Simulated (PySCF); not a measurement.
How long does PBE0 take for C4H8Ca?

C4H8Ca has 13 atoms, and is taken here with a charge of +2 and with spin multiplicity 1. A run at the PBE0-D3(BJ)/def2-TZVP level (208 basis functions) took 11 s in PySCF, on 1 thread of an Arm Neoverse V2.

Neighbour distances: Ca–C 2.57 to 2.73 Å, C–C 1.35 to 1.54 Å, Ca–H 2.45 to 2.50 Å, C–H 1.10 to 1.12 Å. Single points, computed with PySCF 2.14.0 (with in-house routines). Settings: def2-TZVP (208 functions); density fitting. Each run used 1 thread of an Arm Neoverse V2.

Method            Energy (hartree)  HOMO–LUMO gap (eV)  Wall time
LDA               −830.93048        3.80                16 s
BP86-D3(BJ)       −834.34027        3.91                20 s
CAM-B3LYP-D3(BJ)  −834.20095        8.01                12 s
PBE0-D3(BJ)       −833.90079        5.99                11 s

At the same numerical settings on the same kind of machine, PBE0-D3(BJ) took about 0.68 times as long as LDA. A ratio under one can come from fewer iterations or a quieter host.

Times are wall-clock times, each measured once on a host shared with other jobs, which makes it rough. The results hold for the settings shown, and need not be converged.
